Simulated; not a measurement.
Al4Te6: results and run times by method

Al4Te6 has 10 atoms, and is taken here as neutral and with spin multiplicity 3, which need not be its ground state. A run at the PBE0-D4/def2-SVP level (228 basis functions) finished in 1.7 min, on 4 threads of an Arm Neoverse V1.

Neighbour distances: Al–Te 2.58 to 2.62 Å, Al–Al 2.74 to 2.84 Å. Single points, computed with an electronic-structure code. Settings: def2-SVP (228 functions); unrestricted; no search from other starts; core potential. Hardware for each run: 4 threads of an Arm Neoverse V1.

Method   Energy (hartree)  Wall time  Notes
PBE-D4   −2577.46175       63 s       started from an earlier run
PBE0-D4  −2577.64734       1.7 min

No cost ratio is given, since the runs differ in settings.

The PBE0-D4 run was launched with:
    dft run in.yaml --threads 4 --pin off --events-out ev --progress --plain --max-ram 6963MiB

Times are wall-clock times, each measured once on a shared host, where other jobs can slow it. The program was a development build of December 2026, and later builds may differ in speed. The results hold for the settings shown, and need not be converged.
